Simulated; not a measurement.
# What PBEsol and r²SCAN cost for BaCd2P2

The system is a crystal of composition BaCd2P2. A relaxation of cell and atoms at the r²SCAN+rVV10 level (10 atoms, 6×6×2 k mesh) took 29 s, on 4 threads of an AMD EPYC 9R45 (Zen 5).

Starting cell: 10 atoms, space group P6_3/mmc, edges of 4.308, 4.308 and 16.941 Å, angles of 90°, 90° and 120°, 27.23 Å³ per atom. Relaxation of cell and atoms, computed with an electronic-structure code. Settings: plane waves to 500 eV with PAW; a 6×6×2 k mesh; no spin polarisation. r²SCAN+rVV10 took 29 s on 4 threads of an AMD EPYC 9R45 (Zen 5). Result: relaxed volume 27.93 Å³/atom, gap 0.29 eV.

Starting cell: 10 atoms, space group P6_3/mmc, edges of 4.126, 4.126 and 17.616 Å, angles of 90°, 90° and 120°, 25.97 Å³ per atom. Relaxation of cell and atoms, run with an electronic-structure code. Settings: plane waves to 420 eV with PAW; a 6×6×2 k mesh; no spin polarisation. PBEsol took 8.2 s on 4 threads of an AMD EPYC 9R45 (Zen 5). Result: relaxed volume 27.23 Å³/atom, no gap.

The r²SCAN+rVV10 run was launched with `dft run input.yaml --threads 4 --pin off --max-ram 4608MiB --backend cpu --events-out ev --progress --plain --runs-dir out`.

Times are wall-clock times, each measured once on a host shared with other jobs, which makes it rough. The times of the program are those of a development build of December 2026. Gaps are read on the k mesh, which can miss the band edges. The results hold for the settings shown, and need not be converged.
